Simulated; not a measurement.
# How long does r²SCAN take for CeGaGe?

The system is a crystal of composition CeGaGe. A run at the r²SCAN level (6 atoms, 9×9×9 k mesh) needed 13 min, on 2 threads of an Arm Neoverse V2.

Cell: 6 atoms, space group I4_1md, edges of 7.946 Å, angles of 148.9°, 148.9° and 44.6°, 22.23 Å³ per atom. Single points with forces and stress, computed with an electronic-structure code. Settings: a 9×9×9 k mesh.
- PBE (plane waves to 420 eV with PAW; no spin polarisation): 34 s on 2 threads of an Arm Neoverse V2; no gap, pressure −0.2 GPa, largest force 0.035 eV/Å
- PBEsol (plane waves to 420 eV with PAW; spin-polarised; also fields on a grid): 2.5 min on 1 thread of an Intel Xeon at 2.3 GHz; no gap, pressure −3.5 GPa, net moment 1.75 μB
- r²SCAN (plane waves to 500 eV with PAW; spin-polarised; also bands on a path, fields on a grid and band characters): 13 min on 2 threads of an Arm Neoverse V2; no gap, pressure 0.5 GPa, net moment 2.11 μB

No ratio to PBE is drawn for r²SCAN, since the runs differ in settings.

The r²SCAN run was launched with `dft run input.yaml --threads 2 --pin off --max-ram 5632MiB --backend cpu --events-out ev --progress --plain --runs-dir out`.

Times are wall-clock times, each measured once on a shared host, where other jobs can slow it. The times of the program are those of a development build of December 2026. With spin, its times can include a search for a lower state. Some runs may not have reached the lowest state. Results belong to these settings; their convergence is not shown here.
